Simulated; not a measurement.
C3H6F2O at 8 levels of theory: results, times and hardware

C3H6F2O (SMILES CCOC(F)F) has 12 atoms, and is taken here as neutral and with spin multiplicity 1. A run at the CCSD(T)/def2-TZVPP level (270 basis functions) needed 4.5 min, on 4 threads of an AMD EPYC 7B13 (Zen 3).

Neighbour distances: C–F 1.34 to 1.36 Å, C–O 1.35 to 1.43 Å, C–C 1.51 Å, C–H 1.09 to 1.10 Å. Single points, computed with an electronic-structure code. Each one ran with 4 threads of an AMD EPYC 7B13 (Zen 3).

Method     Basis                       Energy (hartree)  Correlation energy (hartree)  HOMO–LUMO gap (eV)  Dipole (D)  Wall time  Notes
PBE-D4     def2-TZVPP (270 functions)  −392.58798        –                             7.40                3.00        2.3 s      also forces
r²SCAN-D4  def2-TZVPP (270 functions)  −392.82090        –                             8.55                3.10        3.9 s      also forces
PBE0-D4    def2-TZVPP (270 functions)  −392.60279        –                             9.86                –           2.8 s
ωB97M-V    def2-TZVPP (270 functions)  −392.87903        –                             13.73               3.18        11 s       also forces
ωB97X-V    def2-TZVPP (270 functions)  −392.88557        –                             14.22               –           7.0 s
B2PLYP     def2-TZVPP (270 functions)  −392.74467        –                             –                   –           5.5 s      6 frozen orbitals
MP2        def2-QZVPP (522 functions)  −392.36827        −1.34319                      –                   –           24 s       6 frozen orbitals
CCSD(T)    def2-TZVPP (270 functions)  −392.32611        −1.31853                      –                   –           4.5 min    6 frozen orbitals

At the same numerical settings on the same kind of machine, r²SCAN-D4/def2-TZVPP took about 1.7 times as long as PBE-D4/def2-TZVPP, and ωB97M-V/def2-TZVPP about 4.8 times. No ratio to PBE-D4/def2-TZVPP is drawn for the other higher levels, since the runs differ in settings.

The CCSD(T)/def2-TZVPP run was launched with:
    dft run in.yaml --threads 4 --pin off --events-out ev --progress --plain --max-ram 10444MiB

Each time is the wall time of a single run on a shared host, where other jobs can slow it. The times of the program are those of a development build of December 2026. Unless noted, its times include a search for a lower state from other starts. The results hold for the settings shown, and need not be converged.
